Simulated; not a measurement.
Timings for CH4B2O: PBE, B3LYP and more

CH4B2O has 8 atoms, and is taken here as neutral and with spin multiplicity 1. A run at the B3LYP-D4/def2-TZVPP level (180 basis functions) finished in 1.1 s, on 2 threads of an Intel Xeon 6975P-C (Granite Rapids). Every run below took under ten seconds.

Neighbour distances: B–O 1.30 to 1.32 Å, B–C 1.54 Å, C–H 1.09 to 1.10 Å, B–H 1.20 Å. Single points, run with an electronic-structure code. Settings: def2-TZVPP (180 functions). Each run used 2 threads of an Intel Xeon 6975P-C (Granite Rapids).

Method     Energy (hartree)  HOMO–LUMO gap (eV)  Wall time
PBE-D4     −165.21069        –                   0.95 s
r²SCAN-D4  −165.32592        –                   1.5 s
B3LYP-D4   −165.44473        –                   1.1 s
PBE0-D4    −165.21372        2.80                1.1 s
ωB97M-V    −165.33620        –                   2.9 s

With matching settings and hardware, ωB97M-V took about 1.9 times as long as r²SCAN-D4.

The B3LYP-D4 run was launched with:
    dft run in.yaml --threads 2 --pin off --events-out ev --progress --plain --max-ram 4352MiB

Each time is the wall time of a single run on a shared host, where other jobs can slow it. The program was a development build of December 2026, and later builds may differ in speed. Unless noted, its times include a search for a lower state from other starts. The results hold for the settings shown, and need not be converged.
